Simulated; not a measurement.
# How long does r²SCAN take for RbNbO2?

The system is a periodic cell of composition RbNbO2. A run at the r²SCAN level (4 atoms, 10×10×10 k mesh) finished in 1.8 min, on 1 thread of an Intel Xeon at 2.7 GHz.

Starting cell: 4 atoms, edges of 6.423, 6.423 and 3.788 Å, angles of 90.6°, 90.6° and 34.5°, 22.15 Å³ per atom. Relaxation of cell and atoms, computed with an electronic-structure code. Settings: plane waves to 420 eV with PAW; a 10×10×10 k mesh; no spin polarisation. PBE took 7.0 min on 1 thread of an Intel Xeon at 2.7 GHz. Result: relaxed volume 22.21 Å³/atom, gap 0.13 eV.

Another cell: 4 atoms, space group Amm2, edges of 6.435, 6.435 and 3.805 Å, angles of 90°, 90° and 34.3°, 22.21 Å³ per atom. Single point with forces and stress, run with an electronic-structure code. Settings: plane waves to 500 eV with PAW; a 10×10×10 k mesh; no spin polarisation. r²SCAN took 1.8 min on 1 thread of an Intel Xeon at 2.7 GHz. Result: gap 0.46 eV, pressure −1.4 GPa, largest force 0.118 eV/Å.

The r²SCAN run was launched with `dft run input.yaml --threads 1 --pin off --max-ram 2560MiB --backend cpu --events-out ev --progress --plain --runs-dir out`.

Each time is the wall time of a single run on a host shared with other jobs, which makes it rough. The times of the program are those of a development build of December 2026. Gaps are read on the k mesh, which can miss the band edges. Results belong to these settings; their convergence is not shown here.
